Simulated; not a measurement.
# AlGeSbH3F: results and run times by method

AlGeSbH3F has 7 atoms, and is taken here as neutral and with spin multiplicity 1. A run at the r²SCAN-D4/def2-SVP level (105 basis functions) finished in 1.8 s, on 2 threads of an Intel Xeon Platinum 8375C (Ice Lake).

Neighbour distances include: Ge–Sb 2.55 Å, Al–Ge 2.79 Å, Al–F 1.66 Å, Ge–H 1.82 Å. Single points, run with an electronic-structure code. Hardware for each run: 2 threads of an Intel Xeon Platinum 8375C (Ice Lake).
- r²SCAN-D4 (def2-SVP, 105 functions; no search from other starts; core potential): 1.8 s; energy −2660.94116 hartree, HOMO–LUMO gap 0.39 eV
- HF (STO-3G, 62 functions): 1.0 s; energy −8641.82128 hartree

No ratio is drawn from the two times, since the runs differ in settings.

The r²SCAN-D4/def2-SVP run was launched with `dft run input.yaml --threads 2 --pin off --max-ram 4350MiB --events-out events.jsonl --progress --plain --runs-dir runs`.

Times are wall-clock times, each measured once on a host shared with other jobs, which makes it rough. The times of the program are those of a development build of December 2026. Unless noted, its times include a search for a lower state from other starts. Results belong to these settings; their convergence is not shown here.
